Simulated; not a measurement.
# Timings for Li2SnF6: PBE and r²SCAN

The system is a crystal of composition Li2SnF6. A relaxation of cell and atoms at the r²SCAN level (9 atoms, 6×6×6 k mesh) took 2.1 min, on 1 thread of an Arm Neoverse V1.

Starting cell: 9 atoms, space group P-31m, edges of 5.037, 5.037 and 4.629 Å, angles of 90°, 90° and 120°, 11.30 Å³ per atom. Relaxations of cell and atoms, run with an electronic-structure code. Settings: a 6×6×6 k mesh; no spin polarisation. Each one ran with 1 thread of an Arm Neoverse V1.
- PBE (plane waves to 420 eV with PAW; also fields on a grid): 33 s; relaxed volume 11.34 Å³/atom, gap 5.06 eV
- r²SCAN (plane waves to 500 eV with PAW): 2.1 min; relaxed volume 10.63 Å³/atom, gap 6.32 eV

No cost ratio is given, since the runs differ in settings.

The r²SCAN run was launched with `dft run input.yaml --threads 1 --pin off --max-ram 2560MiB --backend cpu --events-out ev --progress --plain --runs-dir out`.

Each time is the wall time of a single run on a host shared with other jobs, which makes it rough. The program was a development build of December 2026, and later builds may differ in speed. Gaps are read on the k mesh, which can miss the band edges. Results belong to these settings; their convergence is not shown here.
